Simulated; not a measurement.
# How long does r²SCAN take for Zr7TiO16?

The system is a periodic cell of composition Zr7TiO16. A relaxation of cell and atoms at the r²SCAN level (24 atoms, 2×4×4 k mesh) took 3.2 min, on 8 threads of an AMD EPYC 7R43 (Zen 3).

Starting cell: 24 atoms, space group P1, edges of 10.249, 5.182 and 5.308 Å, angles of 90°, 99.6° and 90°, 11.58 Å³ per atom. Relaxations of cell and atoms, run with an electronic-structure code. Settings: a 2×4×4 k mesh; no spin polarisation.
- PBE (plane waves to 420 eV with PAW (an earlier set)): 65 s on 8 threads of an Intel Xeon 6975P-C (Granite Rapids); relaxed volume 11.85 Å³/atom, gap 3.03 eV
- PBEsol (plane waves to 420 eV with PAW (an earlier set)): 48 s on 8 threads of an Intel Xeon 6975P-C (Granite Rapids); relaxed volume 11.42 Å³/atom, gap 2.87 eV
- r²SCAN (plane waves to 500 eV with PAW (an earlier set)): 3.2 min on 8 threads of an AMD EPYC 7R43 (Zen 3); relaxed volume 11.65 Å³/atom, gap 3.46 eV

No ratio to PBE is drawn for r²SCAN, since the runs differ in hardware and settings.

The r²SCAN run was launched with `dft run input.yaml --threads 8 --pin off --max-ram 24576MiB --backend cpu --events-out ev --progress --plain --runs-dir out`.

Times are wall-clock times, each measured once on a shared host, where other jobs can slow it. The times of the program are those of a development build of December 2026. Gaps are read on the k mesh, which can miss the band edges. Results belong to these settings; their convergence is not shown here.
